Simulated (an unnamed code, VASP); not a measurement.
# What HSE06 cost for In31P32

The system is a supercell of composition In31P32 with a charge of +1 per cell. A run at the HSE06 level (63 atoms, 1×1×1 shifted k mesh) took 66 s in the unnamed code, on one NVIDIA H100 GPU and 4 threads of an AMD EPYC 7R13 (Zen 3).

Cell: 63 atoms, edges of 11.756 Å, angles of 90°, 25.79 Å³ per atom. Single point with forces, populations and analysis of states, run with the unnamed code. Settings: plane waves to 420 eV with PAW; a 1×1×1 shifted k mesh; no spin polarisation; symmetry off. HSE06 took 66 s on one NVIDIA H100 GPU and 4 threads of an AMD EPYC 7R13 (Zen 3). Result: largest force 0.166 eV/Å.

At one k point in this cell, the results of HSE06 may be off.

Cell: 63 atoms, edges of 11.756 Å, angles of 90°, 25.79 Å³ per atom. Its atoms' positions may differ from those above. Single point with forces and stress, run with VASP 6.6.1. Settings: plane waves to 400 eV with PAW (In_d, P); a 1×1×1 k mesh; no spin polarisation; PBEsol with 1 MPI rank on an Intel Xeon Platinum 8259CL (Cascade Lake). Result: no gap, largest force 0.016 eV/Å.

The HSE06 run was launched with `dft run in.yaml --threads 4 --pin off --max-ram 61750MiB --runs-dir r --events-out ev --progress --plain --backend cuda --devices 0, --max-vram 37GiB`.

Times are wall-clock times, each measured once on a host shared with other jobs, which makes it rough. Other jobs may have used the GPU too. The times of the unnamed code are those of a development build of December 2026. The 1×1×1 mesh is coarse, and a denser one would cost more. Results belong to these settings; their convergence is not shown here.
